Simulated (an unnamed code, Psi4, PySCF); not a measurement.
# C2H4N: results and run times by method

C2H4N has 7 atoms, and is taken here with a charge of +1 and with spin multiplicity 1. A run at the CCSD(T)/def2-TZVPP level (149 basis functions) took 5.0 s in the unnamed code, on 2 threads of an Arm Neoverse V2. Every run below took under five minutes.

Neighbour distances: C–N 1.13 to 1.42 Å, C–H 1.08 to 1.09 Å. The geometry need not be a minimum. Single points, run with the unnamed code. Settings: def2-TZVPP (149 functions). Each run used 2 threads of an Arm Neoverse V2.

| Method | Energy (hartree) | Correlation energy (hartree) | HOMO–LUMO gap (eV) | Wall time | Notes |
| --- | --- | --- | --- | --- | --- |
| PBE-D4 | −132.92790 | – | – | 1.0 s |  |
| r²SCAN-D4 | −133.01500 | – | – | 1.9 s |  |
| B3LYP-D4 | −133.10613 | – | – | 1.1 s |  |
| PBE0-D4 | −132.93524 | – | 9.92 | 1.1 s |  |
| ωB97M-V | −133.03776 | – | – | 3.7 s |  |
| CCSD(T) | −132.82046 | −0.54676 | – | 5.0 s | 3 frozen orbitals |

With matching settings and hardware, r²SCAN-D4 took about 1.9 times as long as PBE-D4, ωB97M-V about 3.7 times and CCSD(T) about 5.0 times.

Another geometry was used too. Neighbour distances: C–N 1.14 to 1.36 Å, C–H 1.06 to 1.09 Å. Single points, computed with Psi4 1.11. Settings: def2-SVPD (92 functions). Each run used 1 thread of an Intel Xeon Platinum 8488C (Sapphire Rapids).

| Method | Energy (hartree) | HOMO–LUMO gap (eV) | Notes |
| --- | --- | --- | --- |
| ωB97M-V | −132.88458 | 14.14 |  |
| B2PLYP | −132.81495 | – | 3 frozen orbitals; density fitting for correlation |

Another geometry was used too. Neighbour distances: C–N 1.14 to 1.41 Å, C–H 1.09 to 1.10 Å. Single points, run with PySCF 2.14.0 (with in-house routines). Settings: def2-TZVP (117 functions); density fitting. Each run used 1 thread of an Arm Neoverse V1.

| Method | Energy (hartree) | HOMO–LUMO gap (eV) |
| --- | --- | --- |
| OPBE | −133.03800 | 7.32 |
| r²SCAN-D3(BJ) | −133.01343 | 7.80 |
| HSE06 | −132.94387 | 8.97 |

The CCSD(T)/def2-TZVPP run was launched with `dft run in.yaml --threads 2 --pin off --events-out ev --progress --plain --max-ram 4352MiB`.

Times are wall-clock times, each measured once on a host shared with other jobs, which makes it rough. The times of the unnamed code are those of a development build of December 2026. Unless noted, its times include a search for a lower state from other starts. The results hold for the settings shown, and need not be converged.
